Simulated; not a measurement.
# Timings for GaAlSiNH3: MP2 and CCSD(T)

GaAlSiNH3 has 7 atoms, and is taken here as neutral and with spin multiplicity 1. A run at the CCSD(T)/def2-SVP level (97 basis functions) finished in 11 s, on 1 thread of an Intel Xeon Platinum 8259CL (Cascade Lake). Every run below took under a minute.

Neighbour distances include: Ga–Si 2.30 Å, Ga–N 2.01 Å, Si–N 1.73 Å, Al–N 1.81 Å. Single points, computed with an electronic-structure code. Hardware for each run: 1 thread of an Intel Xeon Platinum 8259CL (Cascade Lake).

| Method | Basis | Energy (hartree) | Correlation energy (hartree) | Wall time | Notes |
| --- | --- | --- | --- | --- | --- |
| MP2 | def2-TZVPP (205 functions) | −2510.94515 | −0.61019 | 15 s | 20 frozen orbitals |
| CCSD(T) | def2-SVP (97 functions) | −2510.39604 | −0.56649 | 11 s | 20 frozen orbitals |

No cost ratio is given, since the runs differ in settings.

The CCSD(T)/def2-SVP run was launched with `dft run input.yaml --threads 1 --pin off --max-ram 2610MiB --events-out events.jsonl --progress --plain --runs-dir runs`.

Times are wall-clock times, each measured once on a host shared with other jobs, which makes it rough. The program was a development build of December 2026, and later builds may differ in speed. Unless noted, its times include a search for a lower state from other starts. Results belong to these settings; their convergence is not shown here.
